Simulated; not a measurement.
# How long does r²SCAN take for CLiOSe?

CLiOSe has 4 atoms, and is taken here with a charge of −1 and with spin multiplicity 3, which need not be its ground state. A run at the r²SCAN-D4/def2-SVPD level (96 basis functions) finished in 4.8 s, on 2 threads of an Arm Neoverse V2.

Neighbour distances: Li–Se 2.54 Å, C–O 1.24 Å, Li–O 1.84 Å, Li–C 1.94 Å. Single points, computed with an electronic-structure code. Settings: unrestricted. Each one ran with 2 threads of an Arm Neoverse V2.
- r²SCAN-D4 (def2-SVPD, 96 functions; no search from other starts): 4.8 s; energy −2521.98392 hartree
- HF (STO-3G, 33 functions): 0.94 s; energy −2492.09638 hartree

No cost ratio is given, since the runs differ in settings.

The r²SCAN-D4/def2-SVPD run was launched with `dft run input.yaml --threads 2 --pin off --max-ram 4350MiB --events-out events.jsonl --progress --plain --runs-dir runs`.

Each time is the wall time of a single run on a host shared with other jobs, which makes it rough. The times of the program are those of a development build of December 2026. Unless noted, its times include a search for a lower state from other starts. The results hold for the settings shown, and need not be converged.
